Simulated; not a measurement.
# Timings for CHGeSi: PBE, CCSDT(Q) and more

CHGeSi has 4 atoms, and is taken here as neutral and with spin multiplicity 4, which need not be its ground state. A run at the CCSDT(Q)/cc-pVDZ level (64 basis functions) took 1.8 min, on 1 thread of an Arm Neoverse V1. Every run below took under five minutes.

Neighbour distances: Ge–Si 2.25 Å, Si–C 1.74 Å, Ge–H 1.79 Å, Si–H 1.70 Å. Single points, computed with an electronic-structure code. Settings: cc-pVDZ (64 functions); unrestricted. Hardware for each run: 1 thread of an Arm Neoverse V1.

| Method | Energy (hartree) | Correlation energy (hartree) | Wall time | Notes |
| --- | --- | --- | --- | --- |
| PBE | −2404.41646 | – | 7.5 s |  |
| r²SCAN | −2404.86962 | – | 17 s |  |
| HF | −2402.51561 | – | 4.5 s |  |
| B3LYP | −2404.98375 | – | 8.5 s |  |
| PBE0 | −2404.49112 | – | 6.0 s |  |
| ωB97M-V | −2404.76483 | – | 27 s |  |
| B2PLYP | −2404.33103 | – | 5.5 s | 20 frozen orbitals |
| RPA@PBE | −2402.91796 | −0.47090 | 12 s | 20 frozen orbitals |
| CCSD(T) | −2402.79451 | −0.27891 | 28 s | 20 frozen orbitals |
| CCSDT(Q) | −2402.79960 | −0.28399 | 1.8 min | 20 frozen orbitals |

No ratio to PBE is drawn for the higher levels, because of searches for a lower state. ⟨S²⟩ of the unrestricted determinant reaches 4.27, against 3.75 for a pure spin state. CCSDT(Q) lies 5.09 millihartree below CCSD(T). The T1 diagnostic reaches 0.065, so coupled cluster is less dependable here than usual.

The CCSDT(Q) run was launched with `dft run in.yaml --threads 1 --pin off --events-out ev --progress --plain --max-ram 2393MiB`.

Times are wall-clock times, each measured once on a host shared with other jobs, which makes it rough. The program was a development build of December 2026, and later builds may differ in speed. Unless noted, its times include a search for a lower state from other starts. Results belong to these settings; their convergence is not shown here.
